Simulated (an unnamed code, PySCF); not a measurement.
The cost of calculations on GeSiH3Cl2F

GeSiH3Cl2F (SMILES F[Si](Cl)(Cl)[GeH3]) has 8 atoms, and is taken here as neutral and with spin multiplicity 1. A run at the CCSD(T)/def2-TZVPP level (247 basis functions) took 3.1 min in the unnamed code, on 4 threads of an Arm Neoverse V2.

Neighbour distances: Ge–Si 2.37 Å, Si–Cl 2.04 Å, Si–F 1.59 Å, Ge–H 1.53 Å. Single points, computed with the unnamed code. Hardware for each run: 4 threads of an Arm Neoverse V2.

Method     Basis                       Energy (hartree)  Correlation energy (hartree)  HOMO–LUMO gap (eV)  Dipole (D)  Wall time  Notes
LDA        def2-TZVPP (247 functions)  −3380.86552       –                             6.13                –           1.2 s
revPBE-D4  def2-TZVPP (247 functions)  −3388.39471       –                             6.28                –           2.0 s
B97M-V     def2-TZVPP (247 functions)  −3388.07244       –                             6.85                –           9.0 s
r²SCAN-D4  def2-TZVPP (247 functions)  −3388.67284       –                             6.80                1.60        5.5 s      also forces
HSE06-D4   def2-TZVPP (247 functions)  −3388.00389       –                             7.51                –           4.4 s
LC-ωPBE    def2-TZVPP (247 functions)  −3388.13568       –                             13.06               –           2.8 s
PBE0-D4    def2-TZVPP (247 functions)  −3388.02985       –                             8.28                –           3.6 s
PBE-QIDH   def2-TZVPP (247 functions)  −3387.43507       –                             –                   –           6.0 s      25 frozen orbitals
MP2        def2-QZVPP (446 functions)  −3386.16799       −1.33942                      –                   –           20 s       25 frozen orbitals
RPA@PBE    def2-TZVPP (247 functions)  −3386.27044       −1.60596                      –                   –           4.7 s      25 frozen orbitals
CCSD(T)    def2-TZVPP (247 functions)  −3385.83440       −1.08757                      –                   –           3.1 min    25 frozen orbitals

At the same numerical settings on the same kind of machine, PBE-QIDH/def2-TZVPP took about 5.0 times as long as LDA/def2-TZVPP, RPA@PBE/def2-TZVPP about 3.9 times and CCSD(T)/def2-TZVPP about 160 times. No ratio to LDA/def2-TZVPP is drawn for r²SCAN-D4/def2-TZVPP or MP2/def2-QZVPP, since the runs differ in settings.

Neighbour distances: Ge–Si 2.37 Å, Si–Cl 2.04 Å, Si–F 1.59 Å, Ge–H 1.53 Å. Single points with forces, computed with PySCF 2.14.0. Each run used 1 thread of an Intel Xeon at 2.7 GHz.

Method  Basis                     Energy (hartree)  Correlation energy (hartree)  HOMO–LUMO gap (eV)  Dipole (D)  Notes
PBE     6-31G** (115 functions)   −3387.41711       –                             6.33                1.88
HF      def2-SVP (115 functions)  −3383.92315       –                             14.65               1.94
PBE0    def2-SVP (115 functions)  −3387.20356       –                             8.45                1.70
MP2     def2-SVP (115 functions)  −3384.69608       −0.77293                      –                   –           25 frozen orbitals

The CCSD(T)/def2-TZVPP run was launched with:
    dft run in.yaml --threads 4 --pin off --events-out ev --progress --plain --max-ram 10444MiB

Times are wall-clock times, each measured once on a host shared with other jobs, which makes it rough. The unnamed code was a development build of December 2026, and later builds may differ in speed. Unless noted, its times include a search for a lower state from other starts. Results belong to these settings; their convergence is not shown here.
